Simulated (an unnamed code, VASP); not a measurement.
# How long does r²SCAN take for RhGe?

The system is a crystal of composition RhGe. A relaxation of cell and atoms at the r²SCAN level (4 atoms, 4×4×6 k mesh) needed 43 min in VASP, with 1 MPI rank on an AMD EPYC (Zen 5).

Starting cell: 4 atoms, space group Pm-3m, edges of 4.434, 4.434 and 3.135 Å, angles of 90°, 15.41 Å³ per atom. Relaxation of cell and atoms, run with VASP 6.6.1. Further output: populations. Settings: plane waves to 550 eV with PAW (Ge_d, Rh_pv); a 4×4×6 k mesh; spin-polarised. r²SCAN took 43 min with 1 MPI rank on an AMD EPYC (Zen 5). Result: relaxed volume 14.19 Å³/atom, no gap.

The time of r²SCAN includes a first relaxation with PBE, which took 16 min.

Starting cell: 2 atoms, space group Pm-3m, edges of 3.247 Å, angles of 90°, 17.11 Å³ per atom. Relaxation of cell and atoms, computed with the unnamed code. Settings: plane waves to 420 eV with PAW; a 6×6×6 k mesh; no spin polarisation; PBE. Result: relaxed volume 14.58 Å³/atom, no gap.

Each step of the r²SCAN run was launched with `mpirun -np 1 vasp_std > vasp.out`.

Times are wall-clock times, each measured once on a shared host, where other jobs can slow it. The unnamed code was a development build of December 2026. Results belong to these settings; their convergence is not shown here.
